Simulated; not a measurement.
# Timings for BSiH2SO: PBE, CCSD(T) and more

BSiH2SO (SMILES [SiH2-]B1OS1) has 6 atoms, and is taken here with a charge of −1 and with spin multiplicity 1. A run at the CCSD(T)/def2-TZVPPD level (210 basis functions) needed 92 s, on 2 threads of an Arm Neoverse V1.

Neighbour distances include: S–O 1.80 Å, B–S 1.88 Å, B–Si 1.98 Å, B–O 1.34 Å. Single points, computed with an electronic-structure code. Settings: def2-TZVPPD (210 functions). Hardware for each run: 2 threads of an Arm Neoverse V1.
- PBE-D4: 3.3 s; energy −788.62710 hartree
- r²SCAN-D4: 7.0 s; energy −788.94593 hartree
- B3LYP-D4: 4.8 s; energy −789.10335 hartree
- PBE0-D4: 4.2 s; energy −788.67799 hartree, HOMO–LUMO gap 3.49 eV
- ωB97M-V: 16 s; energy −788.97583 hartree
- CCSD(T) (12 frozen orbitals): 92 s; energy −787.93346 hartree, correlation energy −0.70878 hartree

On like hardware and at like settings, r²SCAN-D4 took about 2.1 times as long as PBE-D4, ωB97M-V about 4.7 times and CCSD(T) about 28 times.

The CCSD(T) run was launched with `dft run in.yaml --threads 2 --pin off --events-out ev --progress --plain --max-ram 4352MiB`.

Each time is the wall time of a single run on a host shared with other jobs, which makes it rough. The program was a development build of December 2026, and later builds may differ in speed. Unless noted, its times include a search for a lower state from other starts. The results hold for the settings shown, and need not be converged.
